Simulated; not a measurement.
# The cost of calculations on C3H9NbS3Se

C3H9NbS3Se has 17 atoms, and is taken here as neutral and with spin multiplicity 1. A run at the RPA@PBE/def2-TZVP level (346 basis functions) took 29 s, on 4 threads of an Intel Xeon at 2.5 GHz, building on an earlier run. Every run below took under a minute.

Neighbour distances: Nb–Se 2.30 Å, Nb–S 2.35 Å, C–S 1.84 Å, C–H 1.11 Å. Single points, run with an electronic-structure code. Settings: no search from other starts. Hardware for each run: 4 threads of an Intel Xeon at 2.5 GHz.

| Method | Basis | Energy (hartree) | Correlation energy (hartree) | HOMO–LUMO gap (eV) | Dipole (D) | Wall time | Notes |
| --- | --- | --- | --- | --- | --- | --- | --- |
| BLYP-D4 | def2-TZVP (346 functions) | −3773.10486 | – | 2.65 | – | 14 s | core potential; started from an earlier run |
| PBE-D4 | def2-TZVP (346 functions) | −3772.13466 | – | 2.66 | – | 9.1 s | core potential; started from an earlier run |
| B97M-V | def2-TZVP (346 functions) | −3772.38794 | – | 3.08 | – | 43 s | core potential; started from an earlier run |
| r²SCAN-D4 | def2-TZVP (346 functions) | −3772.99882 | – | 2.94 | – | 20 s | core potential; started from an earlier run |
| HF | STO-3G (96 functions) | −7386.79854 | – | 10.79 | – | 2.8 s |  |
| B3LYP-D4 | def2-TZVP (346 functions) | −3773.26078 | – | 4.03 | – | 28 s | core potential; started from an earlier run |
| PBE0-D4 | def2-TZVP (346 functions) | −3772.27160 | – | 4.40 | 0.93 | 38 s | core potential; started from an earlier run; also forces |
| MP2 | def2-TZVP (346 functions) | −3769.61882 | −1.75160 | – | – | 34 s | 27 frozen orbitals; core potential; started from an earlier run |
| RPA@PBE | def2-TZVP (346 functions) | −3770.45960 | −2.71544 | – | – | 29 s | 27 frozen orbitals; core potential; started from an earlier run |

No ratio to PBE-D4/def2-TZVP is drawn for the higher levels, because of different settings or a start from an earlier run.

The RPA@PBE/def2-TZVP run was launched with `dft run in.yaml --threads 4 --pin off --events-out ev --progress --plain --max-ram 4787MiB`.

Times are wall-clock times, each measured once on a shared host, where other jobs can slow it. The program was a development build of December 2026, and later builds may differ in speed. Results belong to these settings; their convergence is not shown here.
